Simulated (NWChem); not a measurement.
# C2H8AlFSi: results and run times by method

C2H8AlFSi has 13 atoms, and is taken here as neutral and with spin multiplicity 1. A run at the PBE0/def2-SVP level (118 basis functions) took 37 s in NWChem, on 1 thread of an Intel Xeon 6975P-C (Granite Rapids). Every run below took under a minute.

Neighbour distances include: Al–Si 2.46 Å, Al–F 2.06 Å, Si–C 1.93 Å, Al–C 1.95 Å. Single points with forces, computed with NWChem 7.3.0. Settings: def2-SVP (118 functions). Hardware for each run: 1 thread of an Intel Xeon 6975P-C (Granite Rapids).
- HF: 30 s; energy −710.36174 hartree, HOMO–LUMO gap 12.21 eV, dipole 2.25 D
- PBE0: 37 s; energy −712.04027 hartree, HOMO–LUMO gap 6.51 eV, dipole 1.96 D

No cost ratio is given, since the runs differ in settings.

The PBE0 run was launched with `python run.py`.

Times are wall-clock times, each measured once on a shared host, where other jobs can slow it. Results belong to these settings; their convergence is not shown here.
